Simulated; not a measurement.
# The cost of calculations on CaSiH4O

CaSiH4O has 7 atoms, and is taken here as neutral and with spin multiplicity 1. A run at the r²SCAN-D4/def2-SVP level (76 basis functions) took 1.6 s, on 2 threads of an Arm Neoverse V1.

Neighbour distances include: Ca–Si 2.71 Å, Ca–O 2.04 Å, Si–O 1.55 Å, Ca–H 1.72 to 2.11 Å. Single points, computed with an electronic-structure code. Each one ran with 2 threads of an Arm Neoverse V1.

| Method | Basis | Energy (hartree) | Wall time | Notes |
| --- | --- | --- | --- | --- |
| r²SCAN-D4 | def2-SVP (76 functions) | −1044.37606 | 1.6 s | no search from other starts |
| HF | STO-3G (31 functions) | −1031.57085 | 0.12 s |  |

No cost ratio is given, since the runs differ in settings.

The r²SCAN-D4/def2-SVP run was launched with `dft run input.yaml --threads 2 --pin off --max-ram 4350MiB --events-out events.jsonl --progress --plain --runs-dir runs`.

Each time is the wall time of a single run on a shared host, where other jobs can slow it. The times of the program are those of a development build of December 2026. Unless noted, its times include a search for a lower state from other starts. The results hold for the settings shown, and need not be converged.
